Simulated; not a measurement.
# K3InP2 at 2 levels of theory: results, times and hardware

The system is a crystal of composition K3InP2. A relaxation of cell and atoms at the r²SCAN+rVV10 level (12 atoms, 4×4×4 k mesh) needed 2.7 min, on 4 threads of an Arm Neoverse V1. Every run below took under ten minutes.

Starting cell: 12 atoms, space group Ibam, edges of 8.815 Å, angles of 128.9°, 70.5° and 134.9°, 30.86 Å³ per atom. Relaxation of cell and atoms, run with an electronic-structure code. Settings: plane waves to 500 eV with PAW; a 4×4×4 k mesh; no spin polarisation. r²SCAN+rVV10 took 2.7 min on 4 threads of an Arm Neoverse V1. Result: relaxed volume 30.81 Å³/atom, gap 1.24 eV.

Starting cell: 12 atoms, space group Ibam, edges of 8.889 Å, angles of 128.8°, 70.5° and 135°, 31.59 Å³ per atom. Relaxation of cell and atoms, run with an electronic-structure code. Settings: plane waves to 420 eV with PAW; a 6×6×6 k mesh; no spin polarisation. PBE took 5.3 min on 1 thread of an Arm Neoverse V2. Result: relaxed volume 32.45 Å³/atom, gap 0.77 eV.

The r²SCAN+rVV10 run was launched with `dft run input.yaml --threads 4 --pin off --max-ram 4608MiB --backend cpu --events-out ev --progress --plain --runs-dir out`.

Times are wall-clock times, each measured once on a host shared with other jobs, which makes it rough. The program was a development build of December 2026, and later builds may differ in speed. Gaps are read on the k mesh, which can miss the band edges. The results hold for the settings shown, and need not be converged.
